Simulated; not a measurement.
# InSi2H9O at 2 levels of theory: results, times and hardware

InSi2H9O has 13 atoms, and is taken here as neutral and with spin multiplicity 3, which need not be its ground state. A run at the PBE0/def2-SVPD level (175 basis functions) needed 79 s, on 2 threads of an Arm Neoverse V2. Every run below took under five minutes.

Neighbour distances: In–O 2.44 Å, Si–O 1.70 Å, In–H 1.73 to 1.74 Å, Si–H 1.49 Å. Single point, computed with an electronic-structure code. Settings: def2-SVPD (175 functions); unrestricted; core potential. PBE0 took 79 s on 2 threads of an Arm Neoverse V2. Result: energy −849.00360 hartree.

Another geometry was used too. Neighbour distances: In–O 2.49 Å, Si–O 1.67 Å, In–H 1.73 Å, Si–H 1.48 Å. Single point, computed with an electronic-structure code. Settings: def2-TZVPD (263 functions); unrestricted; core potential. PBEsol-D3(BJ) took 4.0 min on 4 threads of an Intel Xeon at 2.5 GHz. Result: energy −847.66869 hartree.

The PBE0/def2-SVPD run was launched with `dft run input.yaml --threads 2 --pin off --max-ram 5220MiB --events-out events.jsonl --progress --plain --runs-dir runs`.

Times are wall-clock times, each measured once on a host shared with other jobs, which makes it rough. The times of the program are those of a development build of December 2026. Unless noted, its times include a search for a lower state from other starts. The results hold for the settings shown, and need not be converged.
